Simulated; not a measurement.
Timings for GaSi2H6O2Cl: r²SCAN, CCSD(T) and more

GaSi2H6O2Cl (SMILES [SiH3]O[SiH2][O][GaH][Cl]) has 12 atoms, and is taken here as neutral and with spin multiplicity 1. A run at the CCSD(T)/def2-SVP level (144 basis functions) took 47 s, on 2 threads of an Intel Xeon Platinum 8259CL (Cascade Lake). Every run below took under a minute.

Neighbour distances include: Ga–Cl 2.16 Å, Ga–O 1.80 Å, Si–O 1.64 to 1.68 Å, Ga–H 1.54 Å. Single points, run with an electronic-structure code. Each run used 2 threads of an Intel Xeon Platinum 8259CL (Cascade Lake).

Method   Basis                       Energy (hartree)  Correlation energy (hartree)  HOMO–LUMO gap (eV)  Dipole (D)  Wall time  Notes
PBE0     def2-SVPD (207 functions)   −3116.81376       –                             7.33                2.07        18 s       also forces
MP2      def2-TZVPP (320 functions)  −3115.30938       −1.13110                      –                   –           23 s       26 frozen orbitals
CCSD(T)  def2-SVP (144 functions)    −3114.33567       −0.97498                      –                   –           47 s       26 frozen orbitals

No ratio to PBE0/def2-SVPD is drawn for MP2/def2-TZVPP or CCSD(T)/def2-SVP, since the runs differ in settings.

Another geometry was used too. Neighbour distances include: Ga–Cl 2.07 Å, Ga–O 1.77 Å, Si–O 1.60 to 1.64 Å, Ga–H 1.53 Å. Single point, computed with an electronic-structure code. Settings: def2-SVP (144 functions); no search from other starts. r²SCAN-D4 took 4.8 s on 2 threads of an Intel Xeon Platinum 8259CL (Cascade Lake). Result: energy −3117.43699 hartree, HOMO–LUMO gap 5.47 eV.

The CCSD(T)/def2-SVP run was launched with:
    dft run input.yaml --threads 2 --pin off --max-ram 6090MiB --events-out events.jsonl --progress --plain --runs-dir runs

Times are wall-clock times, each measured once on a shared host, where other jobs can slow it. The program was a development build of December 2026, and later builds may differ in speed. Unless noted, its times include a search for a lower state from other starts. Results belong to these settings; their convergence is not shown here.
